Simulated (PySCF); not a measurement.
# Timings for ReOCl6: BP86, PBE0 and more

ReOCl6 has 8 atoms, and is taken here with a charge of −1 and with spin multiplicity 1. A run at the PBE0 level (154 basis functions) needed 16 s in PySCF, on 4 threads of an AMD EPYC (Zen 3), building on an earlier run. Every run below took under a minute.

Neighbour distances: Re–Cl 2.40 to 2.45 Å, Re–O 1.71 Å. Single points with forces, computed with PySCF 2.14.0. Settings: Re def2-SVP with ECP60, O def2-SVP, Cl def2-SVP (154 functions); density fitting; started from an earlier run. Each one ran with 4 threads of an AMD EPYC (Zen 3).
- BP86: 15 s; energy −2914.45897 hartree, HOMO–LUMO gap 0.42 eV
- revPBE: 16 s; energy −2913.59952 hartree, HOMO–LUMO gap 0.45 eV
- PBE0: 16 s; energy −2913.02989 hartree, HOMO–LUMO gap 2.33 eV
- TPSSh: 21 s; energy −2914.13480 hartree, HOMO–LUMO gap 1.26 eV

No ratio to BP86 is drawn for PBE0 or TPSSh, because of a start from an earlier run.

The PBE0 run was launched with `OMP_NUM_THREADS=4 python run.py`.

Each time is the wall time of a single run on a shared host, where other jobs can slow it. Results belong to these settings; their convergence is not shown here.
